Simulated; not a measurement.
C5H8AlN at 3 levels of theory: results, times and hardware

C5H8AlN (SMILES CC#[C][AlH2-][N+]#CC) has 15 atoms, and is taken here as neutral and with spin multiplicity 1. A run at the CCSD(T)/def2-SVP level (142 basis functions) needed 26 s, on 4 threads of an Arm Neoverse V1.

Neighbour distances include: Al–N 2.05 Å, Al–C 1.94 Å, C–N 1.15 Å, C–C 1.22 to 1.46 Å. Single points, run with an electronic-structure code. Each one ran with 4 threads of an Arm Neoverse V1.

Method   Basis                       Energy (hartree)  Correlation energy (hartree)  Wall time  Notes
MP2      def2-TZVPP (340 functions)  −491.51083        −1.07367                      8.4 s      11 frozen orbitals
CCSD(T)  def2-SVP (142 functions)    −491.05183        −0.97886                      26 s       11 frozen orbitals

No ratio is drawn from the two times, since the runs differ in settings.

Another geometry was used too. Neighbour distances include: Al–N 2.00 Å, Al–C 1.96 Å, C–N 1.15 Å, C–C 1.22 to 1.45 Å. Single point, run with an electronic-structure code. Settings: def2-SVP (142 functions); no search from other starts. r²SCAN-D4 took 1.9 s on 4 threads of an Arm Neoverse V1. Result: energy −492.02643 hartree.

The CCSD(T)/def2-SVP run was launched with:
    dft run input.yaml --threads 4 --pin off --max-ram 7830MiB --events-out events.jsonl --progress --plain --runs-dir runs

Each time is the wall time of a single run on a shared host, where other jobs can slow it. The times of the program are those of a development build of December 2026. Unless noted, its times include a search for a lower state from other starts. Results belong to these settings; their convergence is not shown here.
